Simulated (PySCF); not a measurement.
# C4H8O2Si: results and run times by method

C4H8O2Si (SMILES CC(=O)OC=C[SiH3]) has 15 atoms, and is taken here as neutral and with spin multiplicity 1. A run at the B3LYP/def2-TZVP level (271 basis functions) finished in 19 s in PySCF, on 1 thread of an Arm Neoverse V1.

Neighbour distances include: Si–C 1.86 Å, C–O 1.20 to 1.37 Å, C–C 1.34 to 1.50 Å, Si–H 1.49 to 1.50 Å. Single points, computed with PySCF 2.14.0 (with in-house routines). Settings: density fitting. Hardware for each run: 1 thread of an Arm Neoverse V1.

| Method | Basis | Energy (hartree) | HOMO–LUMO gap (eV) | Dipole (D) | Wall time | Notes |
| --- | --- | --- | --- | --- | --- | --- |
| r²SCAN | pcseg-1 (142 functions) | −596.89264 | 4.97 | 2.21 | 18 s |  |
| B3LYP | def2-TZVP (271 functions) | −597.33398 | 6.21 | 2.77 | 19 s | continuum solvent, chloroform |

No ratio is drawn from the two times, since the runs differ in settings.

Times are wall-clock times, each measured once on a host shared with other jobs, which makes it rough. Results belong to these settings; their convergence is not shown here.
